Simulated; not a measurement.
# The cost of calculations on CH6FN3Si

CH6FN3Si has 12 atoms, and is taken here as neutral and with spin multiplicity 1. A run at the CCSD(T)/def2-TZVPP level (281 basis functions) finished in 6.3 min, on 4 threads of an Arm Neoverse V1. Every run below took under ten minutes.

Neighbour distances include: Si–N 1.73 Å, Si–C 2.26 Å, C–F 1.41 Å, C–N 1.42 to 1.44 Å. Single points, computed with an electronic-structure code. Each one ran with 4 threads of an Arm Neoverse V1.

| Method | Basis | Energy (hartree) | Correlation energy (hartree) | HOMO–LUMO gap (eV) | Dipole (D) | Wall time | Notes |
| --- | --- | --- | --- | --- | --- | --- | --- |
| PBE-D4 | def2-TZVPP (281 functions) | −594.99981 | – | 4.85 | 0.98 | 3.5 s | also forces |
| r²SCAN-D4 | def2-TZVPP (281 functions) | −595.30418 | – | 5.57 | 1.01 | 6.5 s | also forces |
| B3LYP-D4 | def2-TZVPP (281 functions) | −595.51659 | – | 6.73 | 1.02 | 6.5 s | also forces |
| PBE0-D4 | def2-TZVPP (281 functions) | −595.03907 | – | 7.21 | – | 4.0 s |  |
| ωB97X-V | def2-TZVPP (281 functions) | −595.34305 | – | 11.68 | – | 11 s |  |
| B2PLYP | def2-TZVPP (281 functions) | −595.14462 | – | – | – | 8.0 s | 10 frozen orbitals |
| MP2 | def2-QZVPP (535 functions) | −594.52041 | −1.24325 | – | – | 34 s | 10 frozen orbitals |
| CCSD(T) | def2-TZVPP (281 functions) | −594.48538 | −1.23140 | – | – | 6.3 min | 10 frozen orbitals |

At the same numerical settings on the same kind of machine, r²SCAN-D4/def2-TZVPP took about 1.9 times as long as PBE-D4/def2-TZVPP, and B3LYP-D4/def2-TZVPP about 1.9 times. No ratio to PBE-D4/def2-TZVPP is drawn for the other higher levels, since the runs differ in settings.

The CCSD(T)/def2-TZVPP run was launched with `dft run in.yaml --threads 4 --pin off --events-out ev --progress --plain --max-ram 10444MiB`.

Times are wall-clock times, each measured once on a host shared with other jobs, which makes it rough. The program was a development build of December 2026, and later builds may differ in speed. Unless noted, its times include a search for a lower state from other starts. The results hold for the settings shown, and need not be converged.
